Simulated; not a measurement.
What r²SCAN and BHLYP cost for GaPH6

GaPH6 has 8 atoms, and is taken here as neutral and with spin multiplicity 1. A geometry optimisation at the BHLYP/def2-SVP level (80 basis functions) needed 25 s, on 1 thread of an Arm Neoverse V1. Every run below took under a minute.

Neighbour distances at the start: Ga–P 2.30 Å, Ga–H 1.56 to 1.57 Å, P–H 1.42 Å, H–H 0.72 Å. No bond of normal length joins GaPH4 and H2, which come within 2.53 Å. Geometry optimisation, computed with an electronic-structure code. Settings: def2-SVP (80 functions). BHLYP took 25 s on 1 thread of an Arm Neoverse V1. Result: energy −2269.37556 hartree, dipole 0.51 D.

Neighbour distances at the start: Ga–P 2.30 Å, Ga–H 1.56 Å, P–H 1.43 Å, H–H 0.72 Å. No bond of normal length joins GaPH4 and H2, which come within 2.46 Å. Geometry optimisation, run with an electronic-structure code. Settings: def2-SVP (80 functions). r²SCAN took 22 s on 2 threads of an Arm Neoverse V1. Result: energy −2269.37562 hartree, dipole 0.53 D.

The BHLYP run was launched with:
    dft run input.yaml --threads 1 --pin off --max-ram 2048MiB --backend cpu --events-out ev --progress --plain --runs-dir out

Each time is the wall time of a single run on a shared host, where other jobs can slow it. The program was a development build of December 2026, and later builds may differ in speed. Unless noted, its times include a search for a lower state from other starts. Results belong to these settings; their convergence is not shown here.
